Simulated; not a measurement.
# What r²SCAN and CCSD(T) cost for C3H7BO2

C3H7BO2 (SMILES BC1(O)COC1) has 13 atoms, and is taken here as neutral and with spin multiplicity 1. A run at the CCSD(T)/def2-SVP level (119 basis functions) took 6.9 s, on 2 threads of an Intel Xeon 6975P-C (Granite Rapids).

Neighbour distances include: C–O 1.39 to 1.44 Å, C–C 1.54 to 1.62 Å, B–C 1.53 Å, O–H 0.97 Å. Single points, run with an electronic-structure code. Each one ran with 2 threads of an Intel Xeon 6975P-C (Granite Rapids).
- MP2 (def2-TZVPP, 284 functions; 6 frozen orbitals): 5.4 s; energy −293.19734 hartree, correlation energy −1.07615 hartree
- CCSD(T) (def2-SVP, 119 functions; 6 frozen orbitals): 6.9 s; energy −292.72076 hartree, correlation energy −0.94200 hartree

No ratio is drawn from the two times, since the runs differ in settings.

Another geometry was used too. Neighbour distances include: C–O 1.41 to 1.43 Å, C–C 1.54 to 1.58 Å, B–C 1.56 Å, O–H 0.96 Å. Single point, computed with an electronic-structure code. Settings: def2-SVP (119 functions); no search from other starts. r²SCAN-D4 took 1.2 s on 2 threads of an Intel Xeon 6975P-C (Granite Rapids). Result: energy −293.35307 hartree, HOMO–LUMO gap 3.68 eV.

The CCSD(T)/def2-SVP run was launched with `dft run input.yaml --threads 2 --pin off --max-ram 5220MiB --events-out events.jsonl --progress --plain --runs-dir runs`.

Each time is the wall time of a single run on a shared host, where other jobs can slow it. The times of the program are those of a development build of December 2026. Unless noted, its times include a search for a lower state from other starts. Results belong to these settings; their convergence is not shown here.
